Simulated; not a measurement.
# What PBE and CCSD(T) cost for GeS2

GeS2 has 3 atoms, and is taken here with a charge of +1 and with spin multiplicity 2. A run at the CCSD(T)/def2-TZVPP level (132 basis functions) took 8.5 s, on 4 threads of an Arm Neoverse V1, building on an earlier run. Every run below took under ten seconds.

Neighbour distances: Ge–S 2.30 Å, S–S 2.01 Å. Single points, computed with an electronic-structure code. Settings: unrestricted; no search from other starts. Each run used 4 threads of an Arm Neoverse V1.

| Method | Basis | Energy (hartree) | Correlation energy (hartree) | Wall time | Notes |
| --- | --- | --- | --- | --- | --- |
| PBE-D4 | def2-TZVP (122 functions) | −2872.51677 | – | 1.2 s | started from an earlier run |
| r²SCAN-D4 | def2-TZVP (122 functions) | −2873.08964 | – | 3.9 s | started from an earlier run; also forces |
| HF | STO-3G (36 functions) | −2837.93141 | – | 0.15 s |  |
| LC-ωPBE | def2-TZVP (122 functions) | −2872.61910 | – | 1.9 s | started from an earlier run |
| r²SCAN0-D4 | def2-TZVP (122 functions) | −2873.05596 | – | 4.4 s | started from an earlier run |
| ωB97X-V | def2-TZVP (122 functions) | −2872.82759 | – | 4.5 s | started from an earlier run |
| B2PLYP | def2-TZVP (122 functions) | −2872.53409 | – | 2.7 s | 19 frozen orbitals; started from an earlier run |
| MP2 | def2-TZVP (122 functions) | −2870.74152 | −0.52692 | 1.3 s | 19 frozen orbitals; started from an earlier run |
| RPA@PBE | def2-TZVP (122 functions) | −2871.01484 | −0.85306 | 1.9 s | 19 frozen orbitals; started from an earlier run |
| CCSD(T) | def2-TZVPP (132 functions) | −2870.80174 | −0.58701 | 8.5 s | 19 frozen orbitals; started from an earlier run |

No ratio to PBE-D4/def2-TZVP is drawn for the higher levels, because of different settings or a start from an earlier run.

The CCSD(T)/def2-TZVPP run was launched with `dft run in.yaml --threads 4 --pin off --events-out ev --progress --plain --max-ram 3916MiB`.

Each time is the wall time of a single run on a host shared with other jobs, which makes it rough. The times of the program are those of a development build of December 2026. Results belong to these settings; their convergence is not shown here.
